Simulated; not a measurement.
# C2H5F3GeSi: results and run times by method

C2H5F3GeSi (SMILES F[CH]1[GeH2][SiH2]C1(F)F) has 12 atoms, and is taken here as neutral and with spin multiplicity 1. A run at the CCSD(T)/def2-SVP level (145 basis functions) took 29 s, on 4 threads of an Arm Neoverse V2. Every run below took under a minute.

Neighbour distances include: Ge–Si 2.39 Å, Ge–C 2.02 Å, Si–C 1.96 Å, C–F 1.35 to 1.39 Å. Single points, computed with an electronic-structure code. Each run used 4 threads of an Arm Neoverse V2.

| Method | Basis | Energy (hartree) | Correlation energy (hartree) | Wall time | Notes |
| --- | --- | --- | --- | --- | --- |
| MP2 | def2-TZVPP (315 functions) | −2742.82551 | −1.44335 | 6.6 s | 19 frozen orbitals |
| CCSD(T) | def2-SVP (145 functions) | −2741.76458 | −1.21384 | 29 s | 19 frozen orbitals |

No ratio is drawn from the two times, since the runs differ in settings.

Another geometry was used too. Neighbour distances include: Ge–Si 2.38 Å, Ge–C 2.02 Å, Si–C 1.95 Å, C–F 1.36 to 1.39 Å. Single point, run with an electronic-structure code. Settings: def2-SVP (145 functions); no search from other starts. r²SCAN-D4 took 1.8 s on 4 threads of an Arm Neoverse V2. Result: energy −2744.35316 hartree.

The CCSD(T)/def2-SVP run was launched with `dft run input.yaml --threads 4 --pin off --max-ram 7830MiB --events-out events.jsonl --progress --plain --runs-dir runs`.

Each time is the wall time of a single run on a host shared with other jobs, which makes it rough. The program was a development build of December 2026, and later builds may differ in speed. Unless noted, its times include a search for a lower state from other starts. The results hold for the settings shown, and need not be converged.
